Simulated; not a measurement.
# CH2F2Ge: results and run times by method

CH2F2Ge (SMILES [CH2]=[Ge]([F])[F]) has 6 atoms, and is taken here as neutral and with spin multiplicity 1. A run at the CCSD(T)/def2-TZVP level (153 basis functions) needed 2.6 min, on 1 thread of an Arm Neoverse N1. Every run below took under five minutes.

Neighbour distances: Ge–F 1.75 Å, Ge–C 1.77 Å, C–H 1.09 Å. Single points, computed with an electronic-structure code. Each run used 1 thread of an Arm Neoverse N1.

| Method | Basis | Energy (hartree) | Correlation energy (hartree) | HOMO–LUMO gap (eV) | Dipole (D) | Wall time | Notes |
| --- | --- | --- | --- | --- | --- | --- | --- |
| PBE0 | def2-TZVPD (189 functions) | −2315.60924 | – | 4.90 | 1.82 | 14 s | also forces |
| CCSD(T) | def2-TZVP (153 functions) | −2314.32619 | −0.94875 | – | – | 2.6 min | 12 frozen orbitals |

No cost ratio is given, since the runs differ in settings.

Another geometry was used too. Neighbour distances: Ge–F 1.75 to 1.76 Å, Ge–C 1.89 Å, C–H 1.09 Å. Single point, run with an electronic-structure code. Settings: def2-SVP (84 functions); no search from other starts. r²SCAN-D4 took 4.2 s on 1 thread of an Arm Neoverse N1. Result: energy −2315.42809 hartree.

The CCSD(T)/def2-TZVP run was launched with `dft run input.yaml --threads 1 --pin off --max-ram 2610MiB --events-out events.jsonl --progress --plain --runs-dir runs`.

Each time is the wall time of a single run on a host shared with other jobs, which makes it rough. The program was a development build of December 2026, and later builds may differ in speed. Unless noted, its times include a search for a lower state from other starts. Results belong to these settings; their convergence is not shown here.
